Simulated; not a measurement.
# C3H9La at 3 levels of theory: results, times and hardware

C3H9La has 13 atoms, and is taken here with a charge of +1 and with spin multiplicity 2. A run at the PBE0-D4/def2-TZVP level (187 basis functions) took 4.6 s, on 4 threads of an Arm Neoverse V2, building on an earlier run. Every run below took under ten seconds.

Neighbour distances: La–C 2.49 Å, C–H 1.11 Å. Single points, computed with an electronic-structure code. Settings: def2-TZVP (187 functions); unrestricted; no search from other starts; core potential; started from an earlier run. Each run used 4 threads of an Arm Neoverse V2.
- PBE-D4: 3.2 s; energy −150.88548 hartree
- r²SCAN-D4: 8.0 s; energy −150.97533 hartree
- PBE0-D4: 4.6 s; energy −150.87533 hartree

No ratio to PBE-D4 is drawn for r²SCAN-D4 or PBE0-D4, because of a start from an earlier run.

The PBE0-D4 run was launched with `dft run in.yaml --threads 4 --pin off --events-out ev --progress --plain --max-ram 3916MiB`.

Each time is the wall time of a single run on a shared host, where other jobs can slow it. The program was a development build of December 2026, and later builds may differ in speed. Results belong to these settings; their convergence is not shown here.
